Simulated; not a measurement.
# CH4BMg at 6 levels of theory: results, times and hardware

CH4BMg has 7 atoms, and is taken here with a charge of −1 and with spin multiplicity 1. A run at the CCSD(T)/def2-TZVPPD level (177 basis functions) took 31 s, on 2 threads of an Intel Xeon Platinum 8488C (Sapphire Rapids). Every run below took under a minute.

Neighbour distances: Mg–C 2.16 Å, Mg–B 2.26 Å, C–H 1.10 Å, B–H 1.22 Å. Single points, computed with an electronic-structure code. Settings: def2-TZVPPD (177 functions). Each one ran with 2 threads of an Intel Xeon Platinum 8488C (Sapphire Rapids).

| Method | Energy (hartree) | Correlation energy (hartree) | HOMO–LUMO gap (eV) | Wall time | Notes |
| --- | --- | --- | --- | --- | --- |
| PBE-D4 | −265.12632 | – | – | 1.9 s |  |
| r²SCAN-D4 | −265.27499 | – | – | 2.9 s |  |
| B3LYP-D4 | −265.39195 | – | – | 2.5 s |  |
| PBE0-D4 | −265.15388 | – | 1.62 | 1.9 s |  |
| ωB97M-V | −265.28857 | – | – | 12 s |  |
| CCSD(T) | −264.93517 | −0.56351 | – | 31 s | 3 frozen orbitals |

On like hardware and at like settings, r²SCAN-D4 took about 1.5 times as long as PBE-D4, ωB97M-V about 5.9 times and CCSD(T) about 16 times. The highest filled level lies above zero in at least one run, where the extra charge is then held only by the finite basis.

The CCSD(T) run was launched with `dft run in.yaml --threads 2 --pin off --events-out ev --progress --plain --max-ram 4352MiB`.

Each time is the wall time of a single run on a host shared with other jobs, which makes it rough. The program was a development build of December 2026, and later builds may differ in speed. Unless noted, its times include a search for a lower state from other starts. Results belong to these settings; their convergence is not shown here.
